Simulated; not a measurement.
# How long does HSE06 take for Al47O73?

The system is a supercell of composition Al47O73 with a charge of +3 per cell. A run at the HSE06 level (120 atoms, 1×1×1 shifted k mesh) took 56 s, on one NVIDIA GB200 GPU and 8 threads of an Arm Neoverse V2. Every run below took under a minute.

Cell: 120 atoms, edges of 9.548, 9.548 and 13.014 Å, angles of 90°, 90° and 120°, 8.56 Å³ per atom. Single point with forces, populations and analysis of states, run with an electronic-structure code. Settings: plane waves to 420 eV with PAW; a 1×1×1 shifted k mesh; spin-polarised; symmetry off. HSE06 took 56 s on one NVIDIA GB200 GPU and 8 threads of an Arm Neoverse V2. Result: gap 0.88 eV, largest force 1.392 eV/Å, net moment 2.00 μB.

The forces show that the atoms are well away from equilibrium.

Starting cell: 120 atoms, edges of 9.548, 9.548 and 13.014 Å, angles of 90°, 90° and 120°, 8.56 Å³ per atom. Its atoms' positions may differ from those above. Relaxation of the atoms, run with an electronic-structure code. Further output: populations. Settings: plane waves to 420 eV with PAW; a 1×1×1 shifted k mesh; no spin polarisation; symmetry off. PBEsol took 14 s on one NVIDIA GB200 GPU and 8 threads of an Arm Neoverse V2. Result: gap 0.06 eV.

The HSE06 run was launched with `dft run in.yaml --threads 8 --pin off --max-ram 118750MiB --runs-dir r --events-out ev --progress --plain --backend cuda --devices 0, --max-vram 170GiB`.

Each time is the wall time of a single run on a host shared with other jobs, which makes it rough. Other jobs may have used the GPU too. The program was a development build of December 2026, and later builds may differ in speed. With spin, its times can include a search for a lower state. Gaps lie between the cell's highest filled and lowest empty level on the k mesh. The 1×1×1 mesh is coarse, and a denser one would cost more. Some runs may not have reached the lowest state. The results hold for the settings shown, and need not be converged.
